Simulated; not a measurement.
# How long does r²SCAN take for C4H5F2N?

C4H5F2N (SMILES CC(F)(C#N)CF) has 12 atoms, and is taken here as neutral and with spin multiplicity 1. A run at the r²SCAN-D4/def2-SVP level (123 basis functions) needed 2.5 s, on 2 threads of an Intel Xeon at 2.7 GHz.

Neighbour distances: C–F 1.36 to 1.39 Å, C–N 1.14 Å, C–C 1.46 to 1.54 Å, C–H 1.09 to 1.10 Å. Single points, computed with an electronic-structure code. Each one ran with 2 threads of an Intel Xeon at 2.7 GHz.

| Method | Basis | Energy (hartree) | Wall time | Notes |
| --- | --- | --- | --- | --- |
| r²SCAN-D4 | def2-SVP (123 functions) | −409.31667 | 2.5 s | no search from other starts |
| HF | STO-3G (40 functions) | −402.31889 | 0.34 s |  |

No ratio is drawn from the two times, since the runs differ in settings.

The r²SCAN-D4/def2-SVP run was launched with `dft run input.yaml --threads 2 --pin off --max-ram 4350MiB --events-out events.jsonl --progress --plain --runs-dir runs`.

Times are wall-clock times, each measured once on a shared host, where other jobs can slow it. The times of the program are those of a development build of December 2026. Unless noted, its times include a search for a lower state from other starts. Results belong to these settings; their convergence is not shown here.
